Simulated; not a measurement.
# What HF and r²SCAN cost for LiMgHSeO2

LiMgHSeO2 (SMILES [Li][O][Se][Mg][OH]) has 6 atoms, and is taken here as neutral and with spin multiplicity 1. A run at the r²SCAN-D4/def2-SVP level (92 basis functions) needed 0.56 s, on 2 threads of an AMD EPYC 9R45 (Zen 5).

Neighbour distances include: Mg–Se 2.35 Å, Se–O 1.79 Å, Mg–O 1.69 Å, Li–O 1.57 Å. Single points, computed with an electronic-structure code. Each run used 2 threads of an AMD EPYC 9R45 (Zen 5).
- r²SCAN-D4 (def2-SVP, 92 functions; no search from other starts): 0.56 s; energy −2759.69052 hartree
- HF (STO-3G, 43 functions): 0.18 s; energy −2726.32919 hartree

No ratio is drawn from the two times, since the runs differ in settings.

The r²SCAN-D4/def2-SVP run was launched with `dft run input.yaml --threads 2 --pin off --max-ram 4350MiB --events-out events.jsonl --progress --plain --runs-dir runs`.

Times are wall-clock times, each measured once on a host shared with other jobs, which makes it rough. The times of the program are those of a development build of December 2026. Unless noted, its times include a search for a lower state from other starts. The results hold for the settings shown, and need not be converged.
